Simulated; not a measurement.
# Timings for C4H10N2: HF and r²SCAN

C4H10N2 (SMILES C=NCCNC) has 16 atoms, and is taken here as neutral and with spin multiplicity 1. A run at the r²SCAN-D4/def2-SVP level (134 basis functions) needed 1.7 s, on 4 threads of an Arm Neoverse V1. Every run below took under ten seconds.

Neighbour distances: C–N 1.25 to 1.45 Å, C–C 1.55 Å, N–H 1.02 Å, C–H 1.08 to 1.10 Å. Single points, computed with an electronic-structure code. Each one ran with 4 threads of an Arm Neoverse V1.

| Method | Basis | Energy (hartree) | Wall time | Notes |
| --- | --- | --- | --- | --- |
| r²SCAN-D4 | def2-SVP (134 functions) | −267.54138 | 1.7 s | no search from other starts |
| HF | STO-3G (40 functions) | −262.87041 | 0.14 s |  |

No cost ratio is given, since the runs differ in settings.

The r²SCAN-D4/def2-SVP run was launched with `dft run input.yaml --threads 4 --pin off --max-ram 7830MiB --events-out events.jsonl --progress --plain --runs-dir runs`.

Each time is the wall time of a single run on a host shared with other jobs, which makes it rough. The times of the program are those of a development build of December 2026. Unless noted, its times include a search for a lower state from other starts. The results hold for the settings shown, and need not be converged.
